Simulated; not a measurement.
# Timings for CH7ClOSi2: PBE, CCSD(T) and more

CH7ClOSi2 (SMILES O[SiH2]C[SiH2]Cl) has 12 atoms, and is taken here as neutral and with spin multiplicity 1. A run at the CCSD(T)/def2-TZVPP level (286 basis functions) took 4.1 min, on 4 threads of an Arm Neoverse V2. Every run below took under five minutes.

Neighbour distances include: Si–Cl 2.06 Å, Si–O 1.65 Å, Si–C 1.86 to 1.87 Å, Si–H 1.48 to 1.49 Å. Single points, run with an electronic-structure code. Each one ran with 4 threads of an Arm Neoverse V2.

| Method | Basis | Energy (hartree) | Correlation energy (hartree) | HOMO–LUMO gap (eV) | Dipole (D) | Wall time | Notes |
| --- | --- | --- | --- | --- | --- | --- | --- |
| PBE-D4 | def2-TZVPP (286 functions) | −1156.29459 | – | 6.06 | 2.10 | 3.4 s | also forces |
| r²SCAN-D4 | def2-TZVPP (286 functions) | −1156.77935 | – | 6.83 | 2.15 | 7.5 s | also forces |
| B3LYP-D4 | def2-TZVPP (286 functions) | −1157.00116 | – | 7.80 | 2.15 | 8.5 s | also forces |
| PBE0-D4 | def2-TZVPP (286 functions) | −1156.40194 | – | 8.29 | – | 5.5 s |  |
| ωB97X-V | def2-TZVPP (286 functions) | −1156.72799 | – | 12.65 | – | 11 s |  |
| B2PLYP | def2-TZVPP (286 functions) | −1156.46210 | – | – | – | 8.0 s | 17 frozen orbitals |
| MP2 | def2-QZVPP (534 functions) | −1155.33722 | −0.92303 | – | – | 30 s | 17 frozen orbitals |
| CCSD(T) | def2-TZVPP (286 functions) | −1155.32485 | −0.94746 | – | – | 4.1 min | 17 frozen orbitals |

With matching settings and hardware, r²SCAN-D4/def2-TZVPP took about 2.2 times as long as PBE-D4/def2-TZVPP, and B3LYP-D4/def2-TZVPP about 2.5 times. No ratio to PBE-D4/def2-TZVPP is drawn for the other higher levels, since the runs differ in settings.

The CCSD(T)/def2-TZVPP run was launched with `dft run in.yaml --threads 4 --pin off --events-out ev --progress --plain --max-ram 10444MiB`.

Times are wall-clock times, each measured once on a shared host, where other jobs can slow it. The times of the program are those of a development build of December 2026. Unless noted, its times include a search for a lower state from other starts. Results belong to these settings; their convergence is not shown here.
